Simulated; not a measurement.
# How long does r²SCAN take for BGeHClF?

BGeHClF (SMILES [F][Ge][BH]Cl) has 5 atoms, and is taken here as neutral and with spin multiplicity 3, which need not be its ground state. A run at the r²SCAN-D4/def2-SVP level (83 basis functions) needed 9.4 s, on 1 thread of an AMD EPYC (Zen 3). Every run below took under ten seconds.

Neighbour distances: Ge–F 1.83 Å, B–Ge 2.05 Å, B–Cl 1.69 Å, B–H 1.16 Å. Single points, run with an electronic-structure code. Settings: unrestricted. Hardware for each run: 1 thread of an AMD EPYC (Zen 3).
- r²SCAN-D4 (def2-SVP, 83 functions; no search from other starts): 9.4 s; energy −2661.89884 hartree
- HF (STO-3G, 38 functions): 2.0 s; energy −2629.27564 hartree

No ratio is drawn from the two times, since the runs differ in settings.

The r²SCAN-D4/def2-SVP run was launched with `dft run input.yaml --threads 1 --pin off --max-ram 2610MiB --events-out events.jsonl --progress --plain --runs-dir runs`.

Times are wall-clock times, each measured once on a shared host, where other jobs can slow it. The times of the program are those of a development build of December 2026. Unless noted, its times include a search for a lower state from other starts. The results hold for the settings shown, and need not be converged.
